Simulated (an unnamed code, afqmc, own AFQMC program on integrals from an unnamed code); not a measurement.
# The cost of calculations on TiCl

TiCl has 2 atoms, and is taken here as neutral and with spin multiplicity 6, which need not be its ground state. A run at the AFQMC/HF/def2-TZVP level (82 basis functions) finished in afqmc, on one NVIDIA H100 GPU and 2 threads of an AMD EPYC 7R13 (Zen 3), building on an earlier run.

No bond of normal length joins Ti and Cl, which come within 3.28 Å. Single points, run with the unnamed code. Settings: unrestricted.

| Method | Basis | Energy (hartree) | Correlation energy (hartree) | Wall time | Hardware | Notes |
| --- | --- | --- | --- | --- | --- | --- |
| BLYP | def2-QZVPP (163 functions) | −1309.55171 | – | 19 s | 1 × NVIDIA H100 + 2 threads, AMD EPYC 7R13 (Zen 3) |  |
| PBE | def2-QZVPP (163 functions) | −1309.10856 | – | 46 s | 1 × NVIDIA H100 + 2 threads, AMD EPYC 7R13 (Zen 3) |  |
| B97M-V | def2-QZVPP (163 functions) | −1309.19459 | – | 68 s | 1 × NVIDIA H100 + 2 threads, AMD EPYC 7R13 (Zen 3) |  |
| r²SCAN | def2-QZVPP (163 functions) | −1309.46816 | – | 36 s | 1 × NVIDIA H100 + 2 threads, AMD EPYC 7R13 (Zen 3) |  |
| HF | def2-QZVPP (163 functions) | −1307.87788 | – | 2.3 min | 1 thread, AMD EPYC 7R13 (Zen 3) |  |
| B3LYP | def2-QZVPP (163 functions) | −1309.56006 | – | 14 s | 1 × NVIDIA H100 + 2 threads, AMD EPYC 7R13 (Zen 3) |  |
| PBE0 | def2-QZVPP (163 functions) | −1309.17522 | – | 14 s | 1 × NVIDIA H100 + 2 threads, AMD EPYC 7R13 (Zen 3) |  |
| ωB97M-V | def2-QZVPP (163 functions) | −1309.43605 | – | 19 s | 1 × NVIDIA H100 + 2 threads, AMD EPYC 7R13 (Zen 3) |  |
| B2PLYP | def2-QZVPP (163 functions) | −1309.14454 | – | 17 s | 1 × NVIDIA H100 + 2 threads, AMD EPYC 7R13 (Zen 3) | 14 frozen orbitals |
| RPA@PBE | def2-SVP (49 functions) | −1307.85007 | −0.28915 | 75 s | 1 thread, Arm Neoverse V1 | 14 frozen orbitals |
| CCSD(T) | def2-QZVPP (163 functions) | −1308.13032 | −0.25242 | 3.0 min | 1 × NVIDIA H100 + 2 threads, AMD EPYC 7R13 (Zen 3) | 14 frozen orbitals |
| CCSDT(Q) | def2-SVP (49 functions) | −1307.72738 | −0.15515 | 2.2 min | 1 thread, Arm Neoverse V1 | 14 frozen orbitals |

No ratio to PBE/def2-QZVPP is drawn for the higher levels, because of different hardware or settings or searches for a lower state.

The geometry is the same as above. Single point, computed with afqmc (an in-house AFQMC program). Settings: def2-TZVP (82 functions); unrestricted; 11 correlated electrons; integrals made beforehand. AFQMC/HF (phaseless, with the HF trial state; statistical error 0.96 millihartree) result: energy −1308.06293 hartree.

The AFQMC/HF/def2-TZVP run was launched with `afqmc ham --method phaseless --trial hf --walkers 3400 --populations 20 --least-time 40 --time-step 0.005 --steps-per-block 20 --equilibration-blocks 160 --max-blocks 4000 --target-error 0.001 --factor-cut 1e-05 --start spin_pure --seed 4313 --taylor-order 6`.

Each time is the wall time of a single run on a shared host, where other jobs can slow it. Other jobs may have used the GPU too. The unnamed code was a development build of December 2026, and later builds may differ in speed. Unless noted, its times include a search for a lower state from other starts. Results belong to these settings; their convergence is not shown here.
